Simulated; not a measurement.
# Timings for Ni4GaAl5: PBEsol and r²SCAN

The system is a crystal of composition Ni4GaAl5. A relaxation of cell and atoms at the r²SCAN level (10 atoms, 10×8×6 k mesh) finished in 8.9 min, on 2 threads of an Arm Neoverse V1. Every run below took under ten minutes.

Starting cell: 10 atoms, space group P2/m, edges of 4.009, 4.861 and 6.943 Å, angles of 90°, 13.53 Å³ per atom. Relaxation of cell and atoms, computed with an electronic-structure code. Further output: fields on a grid. Settings: plane waves to 500 eV with PAW; a 10×8×6 k mesh; no spin polarisation. r²SCAN took 8.9 min on 2 threads of an Arm Neoverse V1. Result: relaxed volume 13.53 Å³/atom, no gap.

Starting cell: 10 atoms, space group P2/m, edges of 4.004, 4.858 and 6.935 Å, angles of 90°, 13.49 Å³ per atom. Relaxation of cell and atoms, run with an electronic-structure code. Settings: plane waves to 420 eV with PAW; a 10×8×6 k mesh; no spin polarisation. PBEsol took 5.3 min on 2 threads of an Arm Neoverse N1. Result: relaxed volume 13.49 Å³/atom, no gap.

The r²SCAN run was launched with `dft run input.yaml --threads 2 --pin off --max-ram 5120MiB --backend cpu --events-out ev --progress --plain --runs-dir out`.

Each time is the wall time of a single run on a shared host, where other jobs can slow it. The program was a development build of December 2026, and later builds may differ in speed. The results hold for the settings shown, and need not be converged.
